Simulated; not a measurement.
# What LDA and CCSD(T) cost for C5H7ClO2Sn

C5H7ClO2Sn (SMILES CC1=CC(C)=[O+][Sn-]([Cl])[O]1) has 16 atoms, and is taken here as neutral and with spin multiplicity 1. A run at the CCSD(T)/def2-TZVPP level (407 basis functions) needed 35 s, on one NVIDIA H100 GPU and 5 threads of an AMD EPYC 7R13 (Zen 3). Every run below took under a minute.

Neighbour distances include: Sn–Cl 2.41 Å, Sn–O 2.14 Å, C–O 1.27 Å, C–C 1.40 to 1.49 Å. Single points, computed with an electronic-structure code. Settings: core potential. Each one ran with one NVIDIA H100 GPU and 5 threads of an AMD EPYC 7R13 (Zen 3).

| Method | Basis | Energy (hartree) | Correlation energy (hartree) | HOMO–LUMO gap (eV) | Dipole (D) | Wall time | Notes |
| --- | --- | --- | --- | --- | --- | --- | --- |
| LDA | def2-TZVPP (407 functions) | −1015.29380 | – | 3.33 | – | 7.5 s |  |
| BLYP-D4 | def2-TZVPP (407 functions) | −1019.85348 | – | 3.38 | – | 6.0 s |  |
| B97M-V | def2-TZVPP (407 functions) | −1019.82565 | – | 3.80 | – | 7.5 s |  |
| r²SCAN-D4 | def2-TZVPP (407 functions) | −1019.84719 | – | 3.76 | 3.97 | 7.5 s | also forces |
| HSE06-D4 | def2-TZVPP (407 functions) | −1019.42006 | – | 4.53 | – | 11 s |  |
| PBE0-D4 | def2-TZVPP (407 functions) | −1019.44803 | – | 5.30 | – | 6.0 s |  |
| r²SCANh-D4 | def2-TZVPP (407 functions) | −1019.81381 | – | 4.48 | – | 4.8 s |  |
| PBE-QIDH | def2-TZVPP (407 functions) | −1019.09627 | – | – | – | 6.5 s | 16 frozen orbitals |
| MP2 | def2-QZVPP (761 functions) | −1018.39120 | −2.09096 | – | – | 13 s | 16 frozen orbitals |
| CCSD(T) | def2-TZVPP (407 functions) | −1018.15135 | −1.88181 | – | – | 35 s | 16 frozen orbitals |

No ratio to LDA/def2-TZVPP is drawn for the higher levels, because of different settings or a GPU on a shared host.

The CCSD(T)/def2-TZVPP run was launched with `dft run in.yaml --threads 5 --pin off --events-out ev --progress --plain --max-ram 66560MiB --backend cuda --devices 0, --max-vram 37GiB`.

Each time is the wall time of a single run on a host shared with other jobs, which makes it rough. Other jobs may have used the GPU too. The program was a development build of December 2026, and later builds may differ in speed. Unless noted, its times include a search for a lower state from other starts. Results belong to these settings; their convergence is not shown here.
